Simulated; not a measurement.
# Timings for C2H2KS: HF and r²SCAN

C2H2KS has 6 atoms, and is taken here with a charge of +1 and with spin multiplicity 1. A run at the r²SCAN-D4/def2-SVP level (80 basis functions) took 1.4 s, on 2 threads of an Arm Neoverse V2. Every run below took under ten seconds.

Neighbour distances: C–S 1.54 Å, C–C 1.31 Å, C–H 1.08 Å. No bond of normal length joins C2H2S and K, which come within 3.51 Å. Single points, computed with an electronic-structure code. Each one ran with 2 threads of an Arm Neoverse V2.

| Method | Basis | Energy (hartree) | Wall time | Notes |
| --- | --- | --- | --- | --- |
| r²SCAN-D4 | def2-SVP (80 functions) | −1074.94984 | 1.4 s | no search from other starts |
| HF | STO-3G (34 functions) | −1062.07126 | 0.12 s |  |

No cost ratio is given, since the runs differ in settings.

The r²SCAN-D4/def2-SVP run was launched with `dft run input.yaml --threads 2 --pin off --max-ram 4350MiB --events-out events.jsonl --progress --plain --runs-dir runs`.

Times are wall-clock times, each measured once on a shared host, where other jobs can slow it. The program was a development build of December 2026, and later builds may differ in speed. Unless noted, its times include a search for a lower state from other starts. Results belong to these settings; their convergence is not shown here.
